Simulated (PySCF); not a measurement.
# What revPBE and TPSSh cost for NdH12O6

NdH12O6 has 19 atoms, and is taken here with a charge of +2 and with spin multiplicity 1. A run at the TPSSh level (175 basis functions) took 47 s in PySCF, on 4 threads of an Intel Xeon at 2.5 GHz (Skylake/Cascade Lake), building on an earlier run.

Neighbour distances: Nd–O 2.63 to 2.64 Å, O–H 0.97 Å. Single points with forces, run with PySCF 2.14.0. Settings: Nd lcecp-0-SVP with ECP50, O def2-SVP, H def2-SVP (175 functions); density fitting; 4 f electrons in the core, outside the multiplicity; started from an earlier run. Each run used 4 threads of an Intel Xeon at 2.5 GHz (Skylake/Cascade Lake).

| Method | Energy (hartree) | HOMO–LUMO gap (eV) | Wall time |
| --- | --- | --- | --- |
| revPBE | −485.56845 | 6.76 | 33 s |
| TPSSh | −485.66481 | 8.19 | 47 s |

No cost ratio is given, because of a start from an earlier run.

The TPSSh run was launched with `OMP_NUM_THREADS=4 python run.py`.

Times are wall-clock times, each measured once on a shared host, where other jobs can slow it. The results hold for the settings shown, and need not be converged.
